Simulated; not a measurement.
# How long does r²SCAN take for AlGeH4I?

AlGeH4I has 7 atoms, and is taken here as neutral and with spin multiplicity 1. A run at the r²SCAN-D4/def2-SVP level (96 basis functions) took 1.4 s, on 2 threads of an Arm Neoverse V2.

Neighbour distances: Al–I 2.50 Å, Al–Ge 2.56 Å, Ge–H 1.62 Å, Al–H 1.56 to 1.71 Å. Single points, computed with an electronic-structure code. Each run used 2 threads of an Arm Neoverse V2.

| Method | Basis | Energy (hartree) | Wall time | Notes |
| --- | --- | --- | --- | --- |
| r²SCAN-D4 | def2-SVP (96 functions) | −2619.29512 | 1.4 s | no search from other starts; core potential |
| HF | STO-3G (58 functions) | −9143.74959 | 0.36 s |  |

No cost ratio is given, since the runs differ in settings.

The r²SCAN-D4/def2-SVP run was launched with `dft run input.yaml --threads 2 --pin off --max-ram 4350MiB --events-out events.jsonl --progress --plain --runs-dir runs`.

Each time is the wall time of a single run on a shared host, where other jobs can slow it. The program was a development build of December 2026, and later builds may differ in speed. Unless noted, its times include a search for a lower state from other starts. Results belong to these settings; their convergence is not shown here.
